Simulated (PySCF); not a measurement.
The cost of calculations on ErNO2

ErNO2 has 4 atoms, and is taken here with a charge of +2 and with spin multiplicity 1. A run at the TPSSh level (75 basis functions) needed 5.3 s in PySCF, on 2 threads of an Arm Neoverse N1, building on an earlier run. Every run below took under ten seconds.

Neighbour distances: Er–O 2.16 Å, Er–N 2.62 Å, N–O 1.30 Å. Single points with forces, computed with PySCF 2.14.0. Settings: Er lcecp-1-SVP with ECP57, O def2-SVP, N def2-SVP (75 functions); density fitting; 11 f electrons in the core, outside the multiplicity; started from an earlier run. Each run used 2 threads of an Arm Neoverse N1.

Method  Energy (hartree)  HOMO–LUMO gap (eV)  Wall time
TPSS    −242.53925        2.58                5.7 s
r²SCAN  −242.41720        2.83                5.7 s
HF      −241.07501        12.10               2.0 s
TPSSh   −242.49997        3.61                5.3 s

No ratio to TPSS is drawn for TPSSh, because of a start from an earlier run.

The TPSSh run was launched with:
    OMP_NUM_THREADS=2 python run.py

Times are wall-clock times, each measured once on a shared host, where other jobs can slow it. The results hold for the settings shown, and need not be converged.
